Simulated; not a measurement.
# Li3Sn4 at 9 levels of theory: results, times and hardware

Li3Sn4 has 7 atoms, and is taken here with a charge of +1 and with spin multiplicity 1. A run at the CCSD(T)/def2-SVP level (131 basis functions) needed 38 s, on 4 threads of an Arm Neoverse V2, building on an earlier run. Every run below took under a minute.

Neighbour distances: Sn–Sn 2.78 to 3.38 Å, Li–Sn 2.75 to 2.82 Å. Single points, run with an electronic-structure code. Settings: no search from other starts. Hardware for each run: 4 threads of an Arm Neoverse V2.

| Method | Basis | Energy (hartree) | Correlation energy (hartree) | HOMO–LUMO gap (eV) | Wall time | Notes |
| --- | --- | --- | --- | --- | --- | --- |
| LDA | def2-TZVP (242 functions) | −878.08285 | – | 1.29 | 1.9 s | core potential; started from an earlier run |
| PBE-D4 | def2-TZVP (242 functions) | −879.73843 | – | 1.31 | 3.9 s | core potential; started from an earlier run; also forces |
| r²SCAN-D4 | def2-TZVP (242 functions) | −880.10483 | – | 1.50 | 8.0 s | core potential; started from an earlier run |
| HF | STO-3G (123 functions) | −23875.35488 | – | 6.39 | 3.2 s |  |
| CAM-B3LYP-D4 | def2-TZVP (242 functions) | −879.65529 | – | 4.21 | 7.5 s | core potential; started from an earlier run |
| PBE0-D4 | def2-TZVP (242 functions) | −879.77084 | – | 2.50 | 7.5 s | core potential; started from an earlier run |
| ωB97M-V | def2-TZVP (242 functions) | −879.56404 | – | 5.59 | 23 s | core potential; started from an earlier run |
| MP2 | def2-TZVP (242 functions) | −877.16125 | −1.41094 | – | 8.0 s | 16 frozen orbitals; core potential; started from an earlier run |
| CCSD(T) | def2-SVP (131 functions) | −876.20317 | −0.48999 | – | 38 s | 16 frozen orbitals; core potential; started from an earlier run |

No ratio to PBE-D4/def2-TZVP is drawn for the higher levels, since the runs differ in settings.

The CCSD(T)/def2-SVP run was launched with `dft run in.yaml --threads 4 --pin off --events-out ev --progress --plain --max-ram 4787MiB`.

Times are wall-clock times, each measured once on a shared host, where other jobs can slow it. The program was a development build of December 2026, and later builds may differ in speed. Results belong to these settings; their convergence is not shown here.
